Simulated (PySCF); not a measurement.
# Timings for C2H10OPSi: ωB97X-D and PBE0

C2H10OPSi (SMILES COC[SiH2][PH3+]) has 15 atoms, and is taken here with a charge of +1 and with spin multiplicity 1. An NMR calculation at the PBE0/pcSseg-1 level (149 basis functions) finished in 35 s in PySCF, on 1 thread of an Intel Xeon at 2.5 GHz. Every run below took under five minutes.

Neighbour distances include: Si–P 2.32 Å, Si–C 1.92 Å, C–O 1.42 Å, P–H 1.37 to 1.39 Å. NMR calculation, run with PySCF 2.14.0 (with in-house routines). Settings: Sadlej pVTZ (226 functions); density fitting; continuum solvent, acetonitrile. ωB97X-D took 87 s on 1 thread of an Intel Xeon at 2.7 GHz. Result: mean C shielding 138.4 ppm, mean H shielding 27.58 ppm, HOMO–LUMO gap 10.65 eV.

Another geometry was used too. Neighbour distances include: Si–P 2.33 Å, Si–C 1.88 Å, C–O 1.44 to 1.47 Å, P–H 1.39 to 1.42 Å. The geometry need not be a minimum. NMR calculation, computed with PySCF 2.14.0 (with in-house routines). Settings: pcSseg-1 (149 functions); density fitting. PBE0 took 35 s on 1 thread of an Intel Xeon at 2.5 GHz. Result: mean C shielding 121.1 ppm, mean H shielding 26.97 ppm, HOMO–LUMO gap 6.85 eV.

Times are wall-clock times, each measured once on a host shared with other jobs, which makes it rough. Results belong to these settings; their convergence is not shown here.
